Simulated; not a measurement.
# How long does CCSD(T) take for CH3OSi2?

CH3OSi2 has 7 atoms, and is taken here with a charge of +1 and with spin multiplicity 1. A run at the CCSD(T)/def2-TZVPP level (188 basis functions) took 41 s, on 2 threads of an Arm Neoverse V1. Every run below took under a minute.

Neighbour distances: Si–O 1.49 Å, Si–C 1.73 to 1.74 Å, Si–H 1.47 Å, C–H 1.09 Å. Single points, run with an electronic-structure code. Settings: def2-TZVPP (188 functions). Hardware for each run: 2 threads of an Arm Neoverse V1.

| Method | Energy (hartree) | Correlation energy (hartree) | HOMO–LUMO gap (eV) | Wall time | Notes |
| --- | --- | --- | --- | --- | --- |
| PBE-D4 | −693.42311 | – | – | 2.0 s |  |
| r²SCAN-D4 | −693.72832 | – | – | 4.7 s |  |
| B3LYP-D4 | −693.89142 | – | – | 2.8 s |  |
| PBE0-D4 | −693.46721 | – | 5.63 | 3.1 s |  |
| ωB97M-V | −693.76470 | – | – | 8.5 s |  |
| CCSD(T) | −692.73253 | −0.65235 | – | 41 s | 12 frozen orbitals |

On like hardware and at like settings, r²SCAN-D4 took about 2.3 times as long as PBE-D4, ωB97M-V about 4.3 times and CCSD(T) about 20 times.

The CCSD(T) run was launched with `dft run in.yaml --threads 2 --pin off --events-out ev --progress --plain --max-ram 4352MiB`.

Times are wall-clock times, each measured once on a shared host, where other jobs can slow it. The program was a development build of December 2026, and later builds may differ in speed. Unless noted, its times include a search for a lower state from other starts. Results belong to these settings; their convergence is not shown here.
